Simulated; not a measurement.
# C4H9BO at 3 levels of theory: results, times and hardware

C4H9BO (SMILES BCCCC=O) has 15 atoms, and is taken here as neutral and with spin multiplicity 1. A run at the CCSD(T)/def2-SVP level (129 basis functions) needed 50 s, on 2 threads of an Intel Xeon at 2.5 GHz (Skylake/Cascade Lake). Every run below took under a minute.

Neighbour distances include: C–O 1.22 Å, C–C 1.51 to 1.53 Å, B–C 1.55 Å, C–H 1.11 to 1.13 Å. Single points, computed with an electronic-structure code. Hardware for each run: 2 threads of an Intel Xeon at 2.5 GHz (Skylake/Cascade Lake).

| Method | Basis | Energy (hartree) | Correlation energy (hartree) | Wall time | Notes |
| --- | --- | --- | --- | --- | --- |
| MP2 | def2-TZVPP (312 functions) | −257.33308 | −1.00872 | 30 s | 6 frozen orbitals |
| CCSD(T) | def2-SVP (129 functions) | −256.95220 | −0.91494 | 50 s | 6 frozen orbitals |

No ratio is drawn from the two times, since the runs differ in settings.

Another geometry was used too. Neighbour distances include: C–O 1.20 Å, C–C 1.50 to 1.53 Å, B–C 1.57 Å, C–H 1.09 to 1.11 Å. Single point, computed with an electronic-structure code. Settings: def2-SVP (129 functions); no search from other starts. r²SCAN-D4 took 5.7 s on 2 threads of an Intel Xeon at 2.5 GHz (Skylake/Cascade Lake). Result: energy −257.52812 hartree, HOMO–LUMO gap 4.29 eV.

The CCSD(T)/def2-SVP run was launched with `dft run input.yaml --threads 2 --pin off --max-ram 5220MiB --events-out events.jsonl --progress --plain --runs-dir runs`.

Times are wall-clock times, each measured once on a shared host, where other jobs can slow it. The times of the program are those of a development build of December 2026. Unless noted, its times include a search for a lower state from other starts. The results hold for the settings shown, and need not be converged.
